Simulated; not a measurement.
# Timings for CH7FO3Si2: PBE, CCSD(T) and more

CH7FO3Si2 (SMILES O[SiH](O)C[SiH](O)F) has 14 atoms, and is taken here as neutral and with spin multiplicity 1. A run at the CCSD(T)/def2-TZVPP level (337 basis functions) needed 12 s, on one NVIDIA H100 GPU and 2 threads of an AMD EPYC 7R13 (Zen 3). Every run below took under a minute.

Neighbour distances include: Si–F 1.60 Å, Si–O 1.63 to 1.66 Å, Si–C 1.84 to 1.87 Å, Si–H 1.48 to 1.49 Å. Single points, run with an electronic-structure code. Hardware for each run: one NVIDIA H100 GPU and 2 threads of an AMD EPYC 7R13 (Zen 3).

| Method | Basis | Energy (hartree) | Correlation energy (hartree) | HOMO–LUMO gap (eV) | Dipole (D) | Wall time | Notes |
| --- | --- | --- | --- | --- | --- | --- | --- |
| PBE-D4 | def2-TZVPP (337 functions) | −946.57366 | – | 6.25 | 5.06 | 2.0 s | also forces |
| r²SCAN-D4 | def2-TZVPP (337 functions) | −947.04037 | – | 7.19 | 5.17 | 2.3 s | also forces |
| PBE0-D4 | def2-TZVPP (337 functions) | −946.63950 | – | 8.52 | – | 1.8 s |  |
| ωB97M-V | def2-TZVPP (337 functions) | −947.11324 | – | 12.18 | 5.28 | 3.1 s | also forces |
| ωB97X-V | def2-TZVPP (337 functions) | −947.04826 | – | 12.80 | – | 2.2 s |  |
| B2PLYP | def2-TZVPP (337 functions) | −946.79145 | – | – | – | 2.3 s | 15 frozen orbitals |
| MP2 | def2-QZVPP (635 functions) | −945.82571 | −1.49868 | – | – | 5.5 s | 15 frozen orbitals |
| CCSD(T) | def2-TZVPP (337 functions) | −945.75813 | −1.46772 | – | – | 12 s | 15 frozen orbitals |

No ratio to PBE-D4/def2-TZVPP is drawn for the higher levels, because of different settings or a GPU on a shared host.

The CCSD(T)/def2-TZVPP run was launched with `dft run in.yaml --threads 2 --pin off --events-out ev --progress --plain --max-ram 22528MiB --backend cuda --devices 0, --max-vram 18GiB`.

Each time is the wall time of a single run on a shared host, where other jobs can slow it. Other jobs may have used the GPU too. The program was a development build of December 2026, and later builds may differ in speed. Unless noted, its times include a search for a lower state from other starts. Results belong to these settings; their convergence is not shown here.
